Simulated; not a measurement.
# The cost of calculations on AlSiH7

AlSiH7 has 9 atoms, and is taken here as neutral and with spin multiplicity 1. A run at the CCSD(T)/def2-TZVPP level (182 basis functions) took 8.5 s, on 2 threads of an Intel Xeon 6975P-C (Granite Rapids). Every run below took under ten seconds.

Neighbour distances: Si–H 1.48 to 1.51 Å, Al–H 1.59 Å. No bond of normal length joins AlH3 and SiH4, which come within 1.98 Å. Single points, run with an electronic-structure code. Hardware for each run: 2 threads of an Intel Xeon 6975P-C (Granite Rapids).

| Method | Basis | Energy (hartree) | Correlation energy (hartree) | HOMO–LUMO gap (eV) | Wall time | Notes |
| --- | --- | --- | --- | --- | --- | --- |
| BLYP-D4 | def2-TZVPP (182 functions) | −536.08905 | – | – | 0.85 s |  |
| PBE-D4 | def2-TZVPP (182 functions) | −535.78736 | – | – | 0.95 s |  |
| B97M-V | def2-TZVPP (182 functions) | −535.97237 | – | – | 2.9 s |  |
| r²SCAN-D4 | def2-TZVPP (182 functions) | −536.03387 | – | – | 1.6 s |  |
| HF | STO-3G (25 functions) | −528.61963 | – | – | 0.10 s |  |
| B3LYP-D4 | def2-TZVPP (182 functions) | −536.16294 | – | – | 1.3 s |  |
| PBE0-D4 | def2-TZVPP (182 functions) | −535.84917 | – | 7.32 | 1.2 s |  |
| ωB97M-V | def2-TZVPP (182 functions) | −536.02604 | – | – | 3.3 s |  |
| PBE-QIDH | def2-TZVPP (182 functions) | −535.67389 | – | – | 2.2 s | 10 frozen orbitals |
| MP2 | def2-QZVPP (350 functions) | −535.17863 | −0.26179 | – | 7.0 s | 10 frozen orbitals |
| RPA@PBE | def2-TZVPP (182 functions) | −535.40741 | −0.54456 | – | 1.9 s | 10 frozen orbitals |
| CCSD(T) | def2-TZVPP (182 functions) | −535.20417 | −0.30439 | – | 8.5 s | 10 frozen orbitals |

On like hardware and at like settings, PBE-QIDH/def2-TZVPP took about 0.76 times as long as B97M-V/def2-TZVPP, RPA@PBE/def2-TZVPP about 0.65 times and CCSD(T)/def2-TZVPP about 2.9 times. A ratio under one can come from fewer iterations or a quieter host. No ratio to B97M-V/def2-TZVPP is drawn for MP2/def2-QZVPP, since the runs differ in settings.

The CCSD(T)/def2-TZVPP run was launched with `dft run in.yaml --threads 2 --pin off --events-out ev --progress --plain --max-ram 4352MiB`.

Each time is the wall time of a single run on a shared host, where other jobs can slow it. The program was a development build of December 2026, and later builds may differ in speed. Unless noted, its times include a search for a lower state from other starts. The results hold for the settings shown, and need not be converged.
